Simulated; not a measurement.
# SiH4SeO at 2 levels of theory: results, times and hardware

SiH4SeO has 7 atoms, and is taken here with a charge of +1 and with spin multiplicity 2. A run at the PBE0/def2-TZVPD level (176 basis functions) finished in 9.9 s, on 2 threads of an Arm Neoverse V1.

Neighbour distances include: Si–Se 2.28 Å, Si–O 1.64 Å, Se–H 1.47 Å, Si–H 1.48 Å. Single point, run with an electronic-structure code. Settings: def2-TZVPD (176 functions); unrestricted. PBE0 took 9.9 s on 2 threads of an Arm Neoverse V1. Result: energy −2767.95367 hartree.

Neighbour distances include: Si–Se 2.28 Å, Si–O 1.64 Å, Se–H 1.47 Å, Si–H 1.48 Å. Single point with forces, computed with an electronic-structure code. Settings: cc-pVTZ (163 functions); unrestricted. revPBE-D3(BJ) took 21 s on 2 threads of an Arm Neoverse V1. Result: energy −2768.21091 hartree.

The PBE0/def2-TZVPD run was launched with `dft run input.yaml --threads 2 --pin off --max-ram 4350MiB --events-out events.jsonl --progress --plain --runs-dir runs`.

Times are wall-clock times, each measured once on a host shared with other jobs, which makes it rough. The times of the program are those of a development build of December 2026. Unless noted, its times include a search for a lower state from other starts. Results belong to these settings; their convergence is not shown here.
